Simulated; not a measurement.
# Timings for C2H3AlO: PBE, CCSD(T) and more

C2H3AlO has 7 atoms, and is taken here as neutral and with spin multiplicity 1. A run at the CCSD(T)/def2-TZVPP level (177 basis functions) needed 18 s, on 2 threads of an Intel Xeon 6975P-C (Granite Rapids).

Neighbour distances include: Al–C 1.99 Å, C–O 1.35 Å, C–C 1.34 Å, O–H 0.96 Å. Single points, computed with an electronic-structure code. Settings: def2-TZVPP (177 functions). Each one ran with 2 threads of an Intel Xeon 6975P-C (Granite Rapids).

| Method | Energy (hartree) | Correlation energy (hartree) | HOMO–LUMO gap (eV) | Wall time | Notes |
| --- | --- | --- | --- | --- | --- |
| PBE-D4 | −395.36827 | – | – | 1.2 s |  |
| r²SCAN-D4 | −395.56199 | – | – | 2.3 s |  |
| B3LYP-D4 | −395.71305 | – | – | 1.6 s |  |
| PBE0-D4 | −395.39180 | – | 4.45 | 1.6 s |  |
| ωB97M-V | −395.61032 | – | – | 4.2 s |  |
| CCSD(T) | −394.93963 | −0.66950 | – | 18 s | 8 frozen orbitals |

On like hardware and at like settings, r²SCAN-D4 took about 1.9 times as long as PBE-D4, ωB97M-V about 3.5 times and CCSD(T) about 15 times.

The CCSD(T) run was launched with `dft run in.yaml --threads 2 --pin off --events-out ev --progress --plain --max-ram 4352MiB`.

Each time is the wall time of a single run on a host shared with other jobs, which makes it rough. The times of the program are those of a development build of December 2026. Unless noted, its times include a search for a lower state from other starts. Results belong to these settings; their convergence is not shown here.
